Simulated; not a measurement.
SiF7 at 2 levels of theory: results, times and hardware

The system is a crystal of composition SiF7. A run at the r²SCAN level (8 atoms, 6×6×6 k mesh) finished in 52 s, on 1 thread of an Arm Neoverse V2. Every run below took under five minutes.

Cell: 8 atoms, space group P-6, edges of 5.362, 5.362 and 6.817 Å, angles of 90°, 90° and 120°, 21.22 Å³ per atom. Single points with forces and stress, computed with an electronic-structure code. Settings: a 6×6×6 k mesh; no spin polarisation. Each one ran with 1 thread of an Arm Neoverse V2.

Method  Basis        Gap (eV)  Pressure (GPa)  Largest force (eV/Å)  Wall time  Notes
PBE     PAW, 420 eV  none      0.0             0.002                 3.0 min    also bands on a path, DOS, Bader charges, populations and fields on a grid
r²SCAN  PAW, 500 eV  none      −2.1            0.631                 52 s

No ratio is drawn from the two times, since the runs differ in settings.

The r²SCAN run was launched with:
    dft run input.yaml --threads 1 --pin off --max-ram 2560MiB --backend cpu --events-out ev --progress --plain --runs-dir out

Each time is the wall time of a single run on a shared host, where other jobs can slow it. The times of the program are those of a development build of December 2026. Results belong to these settings; their convergence is not shown here.
